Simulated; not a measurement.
What PBE and CCSD(T) cost for CH7AlBFSi

CH7AlBFSi has 12 atoms, and is taken here as neutral and with spin multiplicity 1. A run at the CCSD(T)/def2-TZVPP level (275 basis functions) took 2.2 min, on 4 threads of an Arm Neoverse V2. Every run below took under five minutes.

Neighbour distances include: Si–C 1.89 Å, Al–C 2.12 Å, Al–B 2.25 Å, C–F 1.38 Å. Single points, computed with an electronic-structure code. Each run used 4 threads of an Arm Neoverse V2.

Method     Basis                       Energy (hartree)  Correlation energy (hartree)  HOMO–LUMO gap (eV)  Dipole (D)  Wall time  Notes
PBE-D4     def2-TZVPP (275 functions)  −698.48675        –                             3.53                1.18        2.3 s      also forces
r²SCAN-D4  def2-TZVPP (275 functions)  −698.83058        –                             3.98                1.23        4.7 s      also forces
PBE0-D4    def2-TZVPP (275 functions)  −698.55213        –                             5.53                –           2.9 s
ωB97M-V    def2-TZVPP (275 functions)  −698.85818        –                             9.48                1.34        11 s       also forces
ωB97X-V    def2-TZVPP (275 functions)  −698.83233        –                             9.82                –           8.0 s
B2PLYP     def2-TZVPP (275 functions)  −698.60434        –                             –                   –           5.5 s      13 frozen orbitals
MP2        def2-QZVPP (521 functions)  −697.76582        −0.79470                      –                   –           20 s       13 frozen orbitals
CCSD(T)    def2-TZVPP (275 functions)  −697.77024        −0.82284                      –                   –           2.2 min    13 frozen orbitals

At the same numerical settings on the same kind of machine, r²SCAN-D4/def2-TZVPP took about 2.0 times as long as PBE-D4/def2-TZVPP, and ωB97M-V/def2-TZVPP about 4.8 times. No ratio to PBE-D4/def2-TZVPP is drawn for the other higher levels, since the runs differ in settings.

The CCSD(T)/def2-TZVPP run was launched with:
    dft run in.yaml --threads 4 --pin off --events-out ev --progress --plain --max-ram 10444MiB

Each time is the wall time of a single run on a shared host, where other jobs can slow it. The times of the program are those of a development build of December 2026. Unless noted, its times include a search for a lower state from other starts. The results hold for the settings shown, and need not be converged.
